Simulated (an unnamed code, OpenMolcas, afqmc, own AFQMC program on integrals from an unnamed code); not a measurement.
The cost of calculations on CH4Si

CH4Si has 6 atoms, and is taken here with a charge of +1 and with spin multiplicity 2. A run at the CCSDT(Q)/def2-TZVP level (92 basis functions) needed 17 s in the unnamed code, on one NVIDIA H100 GPU and 1 thread of an AMD EPYC 7R13 (Zen 3).

Neighbour distances: Si–C 1.75 Å, Si–H 1.46 Å, C–H 1.08 Å. Single points, run with the unnamed code. Settings: STO-3G (18 functions); unrestricted. Each run used 1 thread of an Arm Neoverse V1.

Method    Energy (hartree)  Correlation energy (hartree)  Wall time  Notes
BLYP      −325.77851        –                             1.7 s
PBE       −325.61585        –                             1.7 s
r²SCAN    −325.79587        –                             4.2 s
HF        −325.05965        –                             0.12 s
HSE06     −325.66605        –                             2.2 s
PBE0      −325.67505        –                             1.9 s
ωB97M-V   −325.85126        –                             23 s
B2PLYP    −325.63390        –                             1.8 s      6 frozen orbitals
MP2       −325.13377        −0.07412                      0.12 s     6 frozen orbitals
RPA@PBE   −325.22635        −0.17985                      2.0 s      6 frozen orbitals
CCSD(T)   −325.16643        −0.10678                      0.22 s     6 frozen orbitals
CCSDT     −325.16690        −0.10725                      0.66 s     6 frozen orbitals
CCSDT(Q)  −325.16697        −0.10732                      0.89 s     6 frozen orbitals
CCSDTQ    −325.16699        −0.10734                      21 s       6 frozen orbitals
full CI   −325.16698        –                             6.3 s      6 frozen orbitals

No ratio to PBE is drawn for the higher levels, because of different settings or searches for a lower state. CCSDTQ lies 0.56 millihartree below CCSD(T).

Another geometry was used too. Neighbour distances: Si–C 1.71 Å, Si–H 1.49 Å, C–H 1.09 Å. The geometry need not be a minimum. Single point, computed with afqmc (an in-house AFQMC program). Settings: def2-TZVP (92 functions); unrestricted; 11 correlated electrons; integrals made beforehand. AFQMC/CISD (phaseless, with the CISD trial state; statistical error 0.15 millihartree) result: energy −329.09017 hartree.

Neighbour distances: Si–C 1.75 Å, Si–H 1.46 Å, C–H 1.08 Å. Single points, computed with OpenMolcas 26.06. Settings: STO-3G (18 functions). Hardware for each run: 1 thread of an Arm Neoverse V1.

Method   Energy (hartree)  Notes
PBE      −325.61585        unrestricted
r²SCAN   −325.79588        unrestricted
HF       −325.05965        unrestricted
PBE0     −325.67505        unrestricted
CCSD(T)  −325.16643        6 frozen orbitals; restricted open-shell

Neighbour distances: Si–C 1.71 Å, Si–H 1.49 Å, C–H 1.09 Å. The geometry need not be a minimum. Single points, run with the unnamed code. Settings: unrestricted.

Method    Basis                       Energy (hartree)  Correlation energy (hartree)  Wall time  Hardware                                           Notes
PBE       def2-TZVP (92 functions)    −329.42522        –                             1.3 s      1 thread, AMD EPYC 7R13 (Zen 3)
CCSD(T)   def2-TZVPP (129 functions)  −329.10014        −0.28112                      3.1 s      1 × NVIDIA H100 + 1 thread, AMD EPYC 7R13 (Zen 3)  6 frozen orbitals
CCSDT(Q)  def2-TZVP (92 functions)    −329.09042        −0.27250                      17 s       1 × NVIDIA H100 + 1 thread, AMD EPYC 7R13 (Zen 3)  6 frozen orbitals

No ratio to PBE/def2-TZVP is drawn for CCSD(T)/def2-TZVPP or CCSDT(Q)/def2-TZVP, since the runs differ in hardware or settings.

The CCSDT(Q)/def2-TZVP run was launched with:
    dft run in.yaml --threads 1 --pin off --events-out ev --progress --plain --max-ram 24576MiB --backend cuda --devices 0, --max-vram 18GiB

Each time is the wall time of a single run on a host shared with other jobs, which makes it rough. Other jobs may have used the GPU too. The unnamed code was a development build of December 2026, and later builds may differ in speed. Unless noted, its times include a search for a lower state from other starts. The results hold for the settings shown, and need not be converged.
